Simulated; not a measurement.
# C2H4FSi at 6 levels of theory: results, times and hardware

C2H4FSi has 8 atoms, and is taken here with a charge of +1 and with spin multiplicity 1. A run at the CCSD(T)/def2-TZVPP level (191 basis functions) needed 56 s, on 2 threads of an Arm Neoverse V1. Every run below took under a minute.

Neighbour distances: Si–F 1.57 Å, Si–C 2.29 Å, C–C 1.35 Å, C–H 1.09 to 1.10 Å. Single points, run with an electronic-structure code. Settings: def2-TZVPP (191 functions). Each run used 2 threads of an Arm Neoverse V1.
- PBE-D4: 2.0 s; energy −467.40507 hartree
- r²SCAN-D4: 4.4 s; energy −467.62967 hartree
- B3LYP-D4: 3.0 s; energy −467.78569 hartree
- PBE0-D4: 3.1 s; energy −467.43559 hartree, HOMO–LUMO gap 5.27 eV
- ωB97M-V: 9.5 s; energy −467.67262 hartree
- CCSD(T) (8 frozen orbitals): 56 s; energy −466.98075 hartree, correlation energy −0.72099 hartree

With matching settings and hardware, r²SCAN-D4 took about 2.2 times as long as PBE-D4, ωB97M-V about 4.7 times and CCSD(T) about 28 times.

The CCSD(T) run was launched with `dft run in.yaml --threads 2 --pin off --events-out ev --progress --plain --max-ram 4352MiB`.

Each time is the wall time of a single run on a shared host, where other jobs can slow it. The times of the program are those of a development build of December 2026. Unless noted, its times include a search for a lower state from other starts. The results hold for the settings shown, and need not be converged.
